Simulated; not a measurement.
# TaNH3O2Cl: results and run times by method

TaNH3O2Cl has 8 atoms, and is taken here as neutral and with spin multiplicity 1. A run at the CCSD(T)/def2-SVP level (107 basis functions) needed 30 s, on 2 threads of an AMD EPYC (Zen 3). Every run below took under a minute.

Neighbour distances include: Ta–Cl 2.32 Å, Ta–O 1.87 to 1.92 Å, Ta–N 1.99 Å, N–O 1.45 Å. Single points, run with an electronic-structure code. Settings: core potential. Hardware for each run: 2 threads of an AMD EPYC (Zen 3).
- PBE0 (def2-TZVPD, 233 functions; also forces): 16 s; energy −724.05754 hartree, HOMO–LUMO gap 5.18 eV, dipole 3.66 D
- MP2 (def2-TZVPP, 233 functions; 8 frozen orbitals): 11 s; energy −723.30864 hartree, correlation energy −1.29680 hartree
- CCSD(T) (def2-SVP, 107 functions; 8 frozen orbitals): 30 s; energy −722.59081 hartree, correlation energy −1.02627 hartree

No ratio to PBE0/def2-TZVPD is drawn for MP2/def2-TZVPP or CCSD(T)/def2-SVP, since the runs differ in settings.

The CCSD(T)/def2-SVP run was launched with `dft run input.yaml --threads 2 --pin off --max-ram 4350MiB --events-out events.jsonl --progress --plain --runs-dir runs`.

Each time is the wall time of a single run on a shared host, where other jobs can slow it. The program was a development build of December 2026, and later builds may differ in speed. Unless noted, its times include a search for a lower state from other starts. Results belong to these settings; their convergence is not shown here.
